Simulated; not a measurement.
# Timings for In2PN: PBE, HSE06 and more

The system is a crystal of composition In2PN. A run at the HSE06 level (8 atoms, 4×4×4 k mesh) took 3.9 min, on 4 threads of an Arm Neoverse V1.

Cell: 8 atoms, space group R3m, edges of 12.920 Å, angles of 17.1°, 20.33 Å³ per atom. Single points with forces, stress and bands on a path, run with an electronic-structure code. Settings: no spin polarisation. Hardware for each run: 4 threads of an Arm Neoverse V1.

| Method | Basis | k mesh | Gap (eV) | Pressure (GPa) | Largest force (eV/Å) | Wall time | Notes |
| --- | --- | --- | --- | --- | --- | --- | --- |
| PBE | PAW, 420 eV | 8×8×8 | none | 2.5 | 0.111 | 20 s |  |
| r²SCAN | PAW, 500 eV | 8×8×8 | none | 0.0 | 0.001 | 32 s |  |
| HSE06 | PAW, 420 eV | 4×4×4 | none | −0.4 | 0.119 | 3.9 min | also fields on a grid |

No ratio to PBE is drawn for r²SCAN or HSE06, since the runs differ in settings.

Starting cell: 4 atoms, space group R3m, edges of 6.733 Å, angles of 33.5°, 20.75 Å³ per atom. Relaxation of cell and atoms, computed with an electronic-structure code. Settings: plane waves to 500 eV with PAW; a 6×6×6 k mesh; no spin polarisation. r²SCAN took 1.8 min on 1 thread of an Arm Neoverse V1. Result: relaxed volume 20.39 Å³/atom, no gap.

The HSE06 run was launched with `dft run input.yaml --threads 4 --pin off --max-ram 6451MiB --backend cpu --events-out ev --progress --plain --runs-dir out`.

Times are wall-clock times, each measured once on a host shared with other jobs, which makes it rough. The program was a development build of December 2026, and later builds may differ in speed. The 4×4×4 mesh is coarse, and a denser one would cost more. Results belong to these settings; their convergence is not shown here.
